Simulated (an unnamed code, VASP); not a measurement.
# CdS: results and run times by method

The system is a crystal of composition CdS. A run at the r²SCAN level (6 atoms, 8×8×4 k mesh) finished in 12 min in VASP, with 1 MPI rank on an Intel Xeon Platinum 8375C (Ice Lake).

Starting cell: 6 atoms, space group R3m, edges of 10.155 Å, angles of 22.8°, 23.08 Å³ per atom. Relaxation of cell and atoms, computed with the unnamed code. Settings: plane waves to 420 eV with PAW; a 12×12×12 k mesh; no spin polarisation; PBEsol. Result: relaxed volume 24.69 Å³/atom, gap 1.06 eV.

Another cell: 6 atoms, space group R3m, edges of 4.031, 4.031 and 10.465 Å, angles of 90°, 90° and 120°, 24.54 Å³ per atom. Single point with forces and stress, run with VASP 6.6.1. Settings: plane waves to 520 eV with PAW (Cd, S); an 8×8×4 k mesh; no spin polarisation. r²SCAN took 12 min with 1 MPI rank on an Intel Xeon Platinum 8375C (Ice Lake). Result: gap 1.48 eV, pressure 2.4 GPa, largest force 0.008 eV/Å.

The time of r²SCAN includes a first step with PBE, which took 3.3 min.

Each step of the r²SCAN run was launched with `mpirun -np 1 vasp_std > vasp.out`.

Each time is the wall time of a single run on a shared host, where other jobs can slow it. The unnamed code was a development build of December 2026. Gaps are read on the k mesh, which can miss the band edges. Results belong to these settings; their convergence is not shown here.
